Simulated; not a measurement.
# C2H10AlClOSi at 4 levels of theory: results, times and hardware

C2H10AlClOSi (SMILES C[SiH2][OH+][AlH-]([CH3])[Cl]) has 16 atoms, and is taken here as neutral and with spin multiplicity 1. A run at the CCSD(T)/def2-SVP level (146 basis functions) needed 14 s, on 2 threads of an Intel Xeon 6975P-C (Granite Rapids). Every run below took under a minute.

Neighbour distances include: Al–Cl 2.17 Å, Si–O 1.74 Å, Al–O 1.97 Å, Si–C 1.85 Å. Single points, computed with an electronic-structure code. Each one ran with 2 threads of an Intel Xeon 6975P-C (Granite Rapids).

| Method | Basis | Energy (hartree) | Correlation energy (hartree) | HOMO–LUMO gap (eV) | Dipole (D) | Wall time | Notes |
| --- | --- | --- | --- | --- | --- | --- | --- |
| PBE0 | def2-SVPD (218 functions) | −1148.74407 | – | 6.70 | 4.88 | 7.8 s | also forces |
| MP2 | def2-TZVPP (359 functions) | −1148.04055 | −1.00984 | – | – | 11 s | 18 frozen orbitals |
| CCSD(T) | def2-SVP (146 functions) | −1147.38908 | −0.88551 | – | – | 14 s | 18 frozen orbitals |

No ratio to PBE0/def2-SVPD is drawn for MP2/def2-TZVPP or CCSD(T)/def2-SVP, since the runs differ in settings.

Another geometry was used too. Neighbour distances include: Al–Cl 2.05 Å, Si–O 1.68 Å, Al–O 1.97 Å, Si–C 1.88 Å. Single point, computed with an electronic-structure code. Settings: def2-SVP (146 functions); no search from other starts. r²SCAN-D4 took 1.9 s on 2 threads of an Intel Xeon 6975P-C (Granite Rapids). Result: energy −1149.11848 hartree, HOMO–LUMO gap 5.47 eV.

The CCSD(T)/def2-SVP run was launched with `dft run input.yaml --threads 2 --pin off --max-ram 6090MiB --events-out events.jsonl --progress --plain --runs-dir runs`.

Each time is the wall time of a single run on a shared host, where other jobs can slow it. The program was a development build of December 2026, and later builds may differ in speed. Unless noted, its times include a search for a lower state from other starts. The results hold for the settings shown, and need not be converged.
